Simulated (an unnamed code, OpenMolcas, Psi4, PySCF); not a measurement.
# How long does CCSD(T) take for InH2OF?

InH2OF (SMILES [OH][InH][F]) has 5 atoms, and is taken here as neutral and with spin multiplicity 1.

Neighbour distances: In–F 1.94 Å, In–O 1.97 Å, In–H 1.69 Å, O–H 0.96 Å. Single points, computed with the unnamed code. Settings: def2-SVP (64 functions); core potential. Each one ran with 1 thread of an Intel Xeon Platinum 8259CL (Cascade Lake).

| Method | Energy (hartree) | Correlation energy (hartree) | HOMO–LUMO gap (eV) | Wall time | Notes |
| --- | --- | --- | --- | --- | --- |
| PBE | −366.10458 | – | 4.84 | 6.9 s |  |
| SVWN5 | −364.78322 | – | 4.81 | 5.1 s |  |
| r²SCAN | −366.27013 | – | 5.51 | 9.6 s |  |
| HF | −364.54834 | – | 13.73 | 2.1 s |  |
| B3LYP | −366.34454 | – | 6.80 | 6.0 s |  |
| PBE0 | −366.10068 | – | 7.40 | 7.5 s |  |
| ωB97M-V | −366.17196 | – | 11.45 | 54 s |  |
| B2PLYP | −365.86609 | – | – | 10 s | 6 frozen orbitals |
| MP2 | −365.01856 | −0.47022 | – | 4.2 s | 6 frozen orbitals |
| RPA@PBE | −365.22332 | −0.72621 | – | 10 s | 6 frozen orbitals |
| CCSD(T) | −365.04189 | −0.49355 | – | 11 s | 6 frozen orbitals |

At the same numerical settings on the same kind of machine, ωB97M-V took about 7.9 times as long as PBE, B2PLYP about 1.5 times and MP2 about 0.61 times. A ratio under one can come from fewer iterations or a quieter host. No ratio to PBE is drawn for RPA@PBE or CCSD(T), because of different settings or searches for a lower state. MP2 gives 95 % of the correlation energy of CCSD(T).

The geometry is the same as above. Single points, run with Psi4 1.11. Settings: def2-SVP (64 functions); core potential. Each one ran with 1 thread of an Intel Xeon at 2.5 GHz (Skylake/Cascade Lake).

| Method | Energy (hartree) | Correlation energy (hartree) | HOMO–LUMO gap (eV) | Dipole (D) | Notes |
| --- | --- | --- | --- | --- | --- |
| revPBE | −366.27043 | – | 4.86 | 3.80 | also forces |
| TPSS | −366.21597 | – | 5.09 | 3.82 | also forces |
| HF | −364.54834 | – | 13.73 | 4.75 | also forces |
| HSE06 | −366.11510 | – | 6.60 | 4.17 | also forces |
| DSD-PBEP86 | −365.52503 | – | – | – | 6 frozen orbitals; density fitting for correlation |
| MP2 | −365.01856 | −0.47022 | – | – | 6 frozen orbitals |
| MP3 | −365.01913 | −0.47078 | – | – | 6 frozen orbitals |
| CCSD(T) | −365.04189 | −0.49355 | – | – | 6 frozen orbitals |

MP2 gives 95 % of the correlation energy of CCSD(T).

The geometry is the same as above. Single points, run with OpenMolcas 26.06. Settings: def2-SVP (64 functions); core potential. Each one ran with 1 thread of an Arm Neoverse V2.

| Method | Energy (hartree) | Correlation energy (hartree) | HOMO–LUMO gap (eV) | Dipole (D) | Notes |
| --- | --- | --- | --- | --- | --- |
| PBE | −366.10458 | – | 4.84 | 3.83 | also forces |
| r²SCAN | −366.27003 | – | 5.51 | 4.08 | also forces |
| HF | −364.54834 | – | 13.73 | 4.75 | also forces |
| PBE0 | −366.10068 | – | 7.40 | 4.18 | also forces |
| B2PLYP | −365.86609 | – | – | – | 6 frozen orbitals |
| MP2 | −365.01856 | −0.47022 | – | – | 6 frozen orbitals |
| CCSD(T) | −365.04189 | −0.49355 | – | – | 6 frozen orbitals |

MP2 gives 95 % of the correlation energy of CCSD(T).

The geometry is the same as above. Single points, run with PySCF 2.14.0.

| Method | Basis | Energy (hartree) | Correlation energy (hartree) | HOMO–LUMO gap (eV) | Dipole (D) | Hardware | Notes |
| --- | --- | --- | --- | --- | --- | --- | --- |
| SVWN5 | def2-TZVP (124 functions) | −365.02923 | – | 4.90 | 4.13 | 1 thread, Intel Xeon at 2.5 GHz (Skylake/Cascade Lake) | core potential; also forces |
| TPSS | STO-3G (39 functions) | −5858.40321 | – | 4.07 | 1.43 | 1 thread, Intel Xeon at 2.5 GHz (Skylake/Cascade Lake) | also forces |
| TPSSh | def2-TZVP (124 functions) | −366.44385 | – | 6.17 | 4.04 | 1 thread, Intel Xeon at 2.5 GHz (Skylake/Cascade Lake) | core potential; also forces |
| CCSD(T) | ma-def2-SVP (70 functions) | −365.06289 | −0.51353 | – | – | 1 thread, Arm Neoverse N1 | core potential |

The CCSD(T)/ma-def2-SVP run was launched with `OMP_NUM_THREADS=1 python run.py`.

Times are wall-clock times, each measured once on a shared host, where other jobs can slow it. The times of the unnamed code are those of a development build of December 2026. Unless noted, its times include a search for a lower state from other starts. Results belong to these settings; their convergence is not shown here.
